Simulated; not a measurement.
HfH3S3Cl: results and run times by method

HfH3S3Cl (SMILES [SH][Hf]([SH])([SH])[Cl]) has 8 atoms, and is taken here as neutral and with spin multiplicity 3, which need not be its ground state. A run at the PBE0/def2-TZVPD level (254 basis functions) finished in 3.1 min, on 2 threads of an Arm Neoverse V2.

Neighbour distances: Hf–Cl 2.35 Å, Hf–S 2.42 to 2.43 Å, S–H 1.36 Å. Single point, computed with an electronic-structure code. Settings: def2-TZVPD (254 functions); unrestricted; core potential. PBE0 took 3.1 min on 2 threads of an Arm Neoverse V2. Result: energy −1704.15394 hartree.

Another geometry was used too. Neighbour distances: Hf–Cl 2.26 Å, Hf–S 2.52 to 2.53 Å, S–H 1.32 to 1.33 Å. Single point, computed with an electronic-structure code. Settings: def2-SVP (119 functions); unrestricted; no search from other starts; core potential. r²SCAN-D4 took 9.0 s on 2 threads of an Arm Neoverse V2. Result: energy −1704.09785 hartree.

The PBE0/def2-TZVPD run was launched with:
    dft run input.yaml --threads 2 --pin off --max-ram 5220MiB --events-out events.jsonl --progress --plain --runs-dir runs

Each time is the wall time of a single run on a host shared with other jobs, which makes it rough. The program was a development build of December 2026, and later builds may differ in speed. Unless noted, its times include a search for a lower state from other starts. The results hold for the settings shown, and need not be converged.
